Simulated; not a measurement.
# Zr3Si: results and run times by method

The system is a crystal of composition Zr3Si. A relaxation of cell and atoms at the r²SCAN level (4 atoms, 12×12×12 k mesh) finished in 59 s, on 1 thread of an Intel Xeon Platinum 8488C (Sapphire Rapids). Every run below took under five minutes.

Starting cell: 4 atoms, space group Pm-3m, edges of 4.304 Å, angles of 90°, 19.93 Å³ per atom. Relaxations of cell and atoms, computed with an electronic-structure code. Settings: a 12×12×12 k mesh; no spin polarisation.
- PBE (plane waves to 420 eV with PAW): 49 s on 1 thread of an Intel Xeon Platinum 8259CL (Cascade Lake); relaxed volume 19.99 Å³/atom, no gap
- r²SCAN (plane waves to 500 eV with PAW): 59 s on 1 thread of an Intel Xeon Platinum 8488C (Sapphire Rapids); relaxed volume 19.95 Å³/atom, no gap

No ratio is drawn from the two times, since the runs differ in hardware and settings.

The r²SCAN run was launched with `dft run input.yaml --threads 1 --pin off --max-ram 3072MiB --backend cpu --events-out ev --progress --plain --runs-dir out`.

Each time is the wall time of a single run on a shared host, where other jobs can slow it. The program was a development build of December 2026, and later builds may differ in speed. Results belong to these settings; their convergence is not shown here.
